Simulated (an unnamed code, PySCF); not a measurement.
# The cost of calculations on C5H12S

C5H12S (SMILES CCC(C)CS) has 18 atoms, and is taken here as neutral and with spin multiplicity 3, which need not be its ground state. A run at the HSE06/aug-pcseg-2 level (556 basis functions) finished in the unnamed code, on one NVIDIA H100 GPU and 2 threads of an AMD EPYC 7R13 (Zen 3).

Neighbour distances: C–S 1.83 Å, C–C 1.52 to 1.53 Å, S–H 1.33 Å, C–H 1.09 to 1.10 Å. Single points, run with PySCF 2.14.0. Settings: unrestricted. Each run used 1 thread of an Arm Neoverse V2.

| Method | Basis | Energy (hartree) | Dipole (D) | Wall time | Notes |
| --- | --- | --- | --- | --- | --- |
| HF | 3-21G (82 functions) | −590.58416 | 2.39 | 3.3 s |  |
| B3LYP | 6-31G* (112 functions) | −595.74716 | 1.72 | 1.9 min |  |
| B2PLYP | 6-31G* (112 functions) | −595.30753 | – | 2.1 min | 10 frozen orbitals |

At the same numerical settings on the same kind of machine, B2PLYP/6-31G* took about 1.1 times as long as B3LYP/6-31G*.

Another geometry was used too. Neighbour distances: C–S 1.81 Å, C–C 1.52 to 1.53 Å, S–H 1.34 Å, C–H 1.09 to 1.10 Å. Single point with forces, run with the unnamed code. Settings: aug-pcseg-2 (556 functions); unrestricted; density fitting; HSE06. Result: energy −595.45929 hartree, dipole 2.22 D.

The HSE06/aug-pcseg-2 run was launched with `dft run in.yaml --threads 2 --pin off --events-out ev --progress --plain --max-ram 20480MiB --backend cuda --devices 0, --max-vram 18GiB`.

Times are wall-clock times, each measured once on a host shared with other jobs, which makes it rough. The unnamed code was a development build of December 2026. Results belong to these settings; their convergence is not shown here.
